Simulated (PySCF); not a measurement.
# What KT2 and PBE0 cost for C4H12GeOSi

C4H12GeOSi (SMILES C[C]1([GeH2][O][SiH3])CC1) has 19 atoms, and is taken here as neutral and with spin multiplicity 1. An NMR calculation at the PBE0/pcSseg-1 level (210 basis functions) took 32 s in PySCF, on 1 thread of an Arm Neoverse V2.

Neighbour distances include: Ge–O 1.79 Å, Ge–C 1.94 Å, Si–O 1.65 Å, C–C 1.50 to 1.51 Å. NMR calculations, computed with PySCF 2.14.0 (with in-house routines). Settings: pcSseg-1 (210 functions); density fitting. Each run used 1 thread of an Arm Neoverse V2.

| Method | Mean C shielding (ppm) | Mean H shielding (ppm) | HOMO–LUMO gap (eV) | Wall time | Notes |
| --- | --- | --- | --- | --- | --- |
| KT2 | 168.9 | 28.54 | 5.70 | 44 s |  |
| PBE0 | 172.0 | 28.67 | 7.92 | 32 s | continuum solvent, water |

No ratio is drawn from the two times, since the runs differ in settings.

Each time is the wall time of a single run on a shared host, where other jobs can slow it. Results belong to these settings; their convergence is not shown here.
